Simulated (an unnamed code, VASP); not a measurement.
# How long does HSE06 take for KZnF3?

The system is a periodic cell of composition KZnF3. A run at the HSE06 level (40 atoms, 1×1×1 shifted k mesh) took 17 min in VASP, with 1 MPI rank on an AMD EPYC (Zen 5).

Cell: 40 atoms, space group Pm-3m, edges of 8.105 Å, angles of 90°, 13.31 Å³ per atom. Single points, computed with VASP 6.6.1. Settings: plane waves to 520 eV with PAW (F, K_sv, Zn); no spin polarisation.

| Method | k mesh | Gap (eV) | Pressure (GPa) | Wall time | Hardware | Notes |
| --- | --- | --- | --- | --- | --- | --- |
| HSE06 | 1×1×1 shifted | 7.44 | 1.9 | 17 min | 1 MPI rank, AMD EPYC (Zen 5) | PRECFOCK = Fast; symmetry off; also fields on a grid |
| HSE06 | 1×1×1 | 6.25 | 2.0 | 2.7 min | 1 × NVIDIA H100 + 1 MPI rank, AMD EPYC 7R13 (Zen 3) | PRECFOCK = Fast |

No ratio is drawn from the two times, since the runs differ in hardware and settings. The times of HSE06 (CPU) and HSE06 (GPU) include a first step with PBE, which took 2.7 min and 39 s.

Another cell: 40 atoms, space group Pm-3m, edges of 8.100 Å, angles of 90°, 13.29 Å³ per atom. Single point with forces and fields on a grid, computed with the unnamed code. Settings: plane waves to 420 eV with PAW; a 2×2×2 k mesh; no spin polarisation. PBE result: gap 3.86 eV.

Each step of the HSE06 (CPU) run was launched with `mpirun -np 1 vasp_std > vasp.out`.

Each time is the wall time of a single run on a host shared with other jobs, which makes it rough. Other jobs may have used the GPU too. Gaps are read on the k mesh, which can miss the band edges. The 1×1×1 mesh is coarse, and a denser one would cost more. The results hold for the settings shown, and need not be converged.
